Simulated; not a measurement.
# Timings for ZrO2: PBE, HSE06 and more

The system is a periodic cell of composition ZrO2. A run at the HSE06 level (96 atoms, 1×1×1 k mesh) took 4.3 min, on 8 threads of an Arm Neoverse V1.

Cell: 96 atoms, space group P2_1/c, edges of 10.379, 10.483 and 10.758 Å, angles of 90°, 99.7° and 90°, 12.02 Å³ per atom. Single points with forces, computed with an electronic-structure code. Settings: a 1×1×1 k mesh; no spin polarisation. Each one ran with 8 threads of an Arm Neoverse V1.

| Method | Basis | Gap (eV) | Pressure (GPa) | Largest force (eV/Å) | Wall time | Notes |
| --- | --- | --- | --- | --- | --- | --- |
| PBE | PAW (an earlier set), 420 eV | 3.65 | – | 0.016 | 8.3 s |  |
| r²SCAN | PAW (an earlier set), 500 eV | 4.14 | −3.6 | 0.071 | 14 s | also stress |
| HSE06 | PAW (an earlier set), 420 eV | 5.20 | −5.9 | 0.219 | 4.3 min | also stress |

No ratio to PBE is drawn for r²SCAN or HSE06, since the runs differ in settings. From PBE to HSE06 the gap goes from 3.65 to 5.20 eV.

Starting cell: 96 atoms, space group P2_1/c, edges of 10.256, 10.423 and 10.590 Å, angles of 90°, 99.6° and 90°, 11.63 Å³ per atom. Relaxation of the atoms, run with an electronic-structure code. Further output: populations and analysis of states. Settings: plane waves to 420 eV with PAW; a 1×1×1 shifted k mesh; no spin polarisation; symmetry off. HSE06 took 97 s on one NVIDIA GB300 GPU and 8 threads of an Arm Neoverse V2. Result: gap 5.52 eV.

The HSE06 (single point) run was launched with `dft run input.yaml --threads 8 --pin off --max-ram 19783MiB --backend cpu --events-out ev --progress --plain --runs-dir out`.

Each time is the wall time of a single run on a host shared with other jobs, which makes it rough. Other jobs may have used the GPU too. The times of the program are those of a development build of December 2026. Gaps are read on the k mesh, which can miss the band edges. Results belong to these settings; their convergence is not shown here.
